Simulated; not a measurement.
# What PBE and CCSD(T) cost for Si6

Si6 has 6 atoms, and is taken here with a charge of +1 and with spin multiplicity 2. A run at the CCSD(T)/def2-TZVP level (222 basis functions) took 12 min, on 4 threads of an Arm Neoverse V2, building on an earlier run.

Neighbour distances: Si–Si 2.33 to 2.43 Å. Single points, run with an electronic-structure code. Settings: def2-TZVP (222 functions); unrestricted; no search from other starts; started from an earlier run. Hardware for each run: 4 threads of an Arm Neoverse V2.
- PBE-D4 (also forces): 5.0 s; energy −1735.81643 hartree
- r²SCAN-D4: 13 s; energy −1736.49412 hartree
- B3LYP-D4: 9.0 s; energy −1736.76108 hartree
- BHLYP-D4: 15 s; energy −1736.63128 hartree
- PBE0-D4: 12 s; energy −1735.93837 hartree
- CCSD(T) (30 frozen orbitals): 12 min; energy −1733.94333 hartree, correlation energy −0.71247 hartree

No ratio to PBE-D4 is drawn for the higher levels, since the runs differ in settings. ⟨S²⟩ of the unrestricted determinant reaches 1.23, against 0.75 for a pure spin state. The T1 diagnostic reaches 0.061, so coupled cluster is less dependable here than usual.

The CCSD(T) run was launched with `dft run in.yaml --threads 4 --pin off --events-out ev --progress --plain --max-ram 4787MiB`.

Times are wall-clock times, each measured once on a shared host, where other jobs can slow it. The program was a development build of December 2026, and later builds may differ in speed. The results hold for the settings shown, and need not be converged.
